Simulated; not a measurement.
# Timings for C3H8O3Sn: PBE, CCSD(T) and more

C3H8O3Sn has 15 atoms, and is taken here as neutral and with spin multiplicity 1. A run at the CCSD(T)/def2-TZVPP level needed 4.7 min, on 8 threads of an Intel Xeon 6975P-C (Granite Rapids). Every run below took under five minutes.

Neighbour distances include: Sn–O 1.98 Å, Sn–C 2.15 Å, C–C 1.34 to 1.49 Å, O–H 0.96 to 0.97 Å. Single points, run with an electronic-structure code. Settings: def2-TZVPP; core potential. Each run used 8 threads of an Intel Xeon 6975P-C (Granite Rapids).

| Method | Energy (hartree) | Dipole (D) | Wall time | Notes |
| --- | --- | --- | --- | --- |
| PBE-D4 | −558.91076 | 0.58 | 1.6 s | also forces |
| r²SCAN-D4 | −559.20190 | 0.59 | 2.4 s | also forces |
| B3LYP-D4 | −559.39703 | 0.66 | 3.1 s | also forces |
| PBE0-D4 | −558.92543 | 0.63 | 3.1 s | also forces |
| ωB97M-V | −559.12430 | 0.61 | 5.8 s | also forces |
| PBE-QIDH | −558.67427 | – | 4.1 s |  |
| MP2 | −557.94053 | – | 3.2 s |  |
| CCSD(T) | −558.02164 | – | 4.7 min |  |

With matching settings and hardware, r²SCAN-D4 took about 1.5 times as long as PBE-D4, and ωB97M-V about 3.6 times. No ratio to PBE-D4 is drawn for PBE-QIDH, MP2 or CCSD(T), since the runs differ in settings.

The CCSD(T) run was launched with `dft run input.yaml --threads 8 --pin off --max-ram 18432MiB --backend cpu --events-out ev --progress --plain --runs-dir out`.

Times are wall-clock times, each measured once on a shared host, where other jobs can slow it. The program was a development build of December 2026, and later builds may differ in speed. Unless noted, its times include a search for a lower state from other starts. The results hold for the settings shown, and need not be converged.
